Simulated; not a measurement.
# What r²SCAN and CCSD(T) cost for ZnSiSO

ZnSiSO (SMILES [O]1[Si]2=[S+][Zn-]12) has 4 atoms, and is taken here as neutral and with spin multiplicity 1. A run at the CCSD(T)/def2-TZVP level (153 basis functions) needed 2.8 min, on 1 thread of an Intel Xeon at 2.5 GHz (Skylake/Cascade Lake). Every run below took under five minutes.

Neighbour distances include: Zn–S 2.21 Å, Zn–Si 2.62 Å, Zn–O 1.91 Å, Si–S 2.21 Å. Single points, run with an electronic-structure code. Each run used 1 thread of an Intel Xeon at 2.5 GHz (Skylake/Cascade Lake).

| Method | Basis | Energy (hartree) | Correlation energy (hartree) | HOMO–LUMO gap (eV) | Dipole (D) | Wall time | Notes |
| --- | --- | --- | --- | --- | --- | --- | --- |
| PBE0 | def2-TZVPD (180 functions) | −2541.83070 | – | 3.14 | 3.41 | 24 s | also forces |
| CCSD(T) | def2-TZVP (153 functions) | −2540.37766 | −1.14491 | – | – | 2.8 min | 16 frozen orbitals |

No cost ratio is given, since the runs differ in settings.

Another geometry was used too. Neighbour distances include: Zn–S 2.14 Å, Zn–Si 2.73 Å, Zn–O 1.93 Å, Si–S 2.53 Å. Single point, run with an electronic-structure code. Settings: def2-SVP (81 functions); no search from other starts. r²SCAN-D4 took 4.2 s on 1 thread of an Intel Xeon at 2.5 GHz (Skylake/Cascade Lake). Result: energy −2541.70845 hartree.

The CCSD(T)/def2-TZVP run was launched with `dft run input.yaml --threads 1 --pin off --max-ram 2610MiB --events-out events.jsonl --progress --plain --runs-dir runs`.

Times are wall-clock times, each measured once on a shared host, where other jobs can slow it. The program was a development build of December 2026, and later builds may differ in speed. Unless noted, its times include a search for a lower state from other starts. Results belong to these settings; their convergence is not shown here.
